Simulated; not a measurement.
# What PBE and CCSD(T) cost for NaAsH

NaAsH has 3 atoms, and is taken here with a charge of +1 and with spin multiplicity 3, which need not be its ground state. A run at the CCSD(T)/def2-QZVPP level (177 basis functions) needed 39 s, on 1 thread of an Arm Neoverse V1. Every run below took under a minute.

Neighbour distances: Na–As 2.72 Å, As–H 1.54 Å. Single points, run with an electronic-structure code. Settings: def2-QZVPP (177 functions). Hardware for each run: 1 thread of an Arm Neoverse V1.

| Method | Energy (hartree) | Correlation energy (hartree) | Wall time | Notes |
| --- | --- | --- | --- | --- |
| BLYP | −2398.61611 | – | 7.0 s | unrestricted |
| PBE | −2398.10984 | – | 6.5 s | unrestricted |
| B97M-V | −2398.10793 | – | 24 s | unrestricted |
| r²SCAN | −2398.52739 | – | 13 s | unrestricted |
| HF | −2396.48915 | – | 5.5 s | unrestricted |
| B3LYP | −2398.62022 | – | 10 s | unrestricted |
| PBE0 | −2398.19089 | – | 9.0 s | unrestricted |
| ωB97M-V | −2398.41970 | – | 30 s | unrestricted |
| B2PLYP | −2398.03475 | – | 14 s | 19 frozen orbitals; unrestricted |
| CCSD(T) | −2396.61633 | −0.13338 | 39 s | 19 frozen orbitals; restricted open-shell |

No ratio to PBE is drawn for the higher levels, because of different settings or searches for a lower state.

The CCSD(T) run was launched with `dft run in.yaml --threads 1 --pin off --events-out ev --progress --plain --max-ram 2393MiB`.

Each time is the wall time of a single run on a host shared with other jobs, which makes it rough. The program was a development build of December 2026, and later builds may differ in speed. Unless noted, its times include a search for a lower state from other starts. Results belong to these settings; their convergence is not shown here.
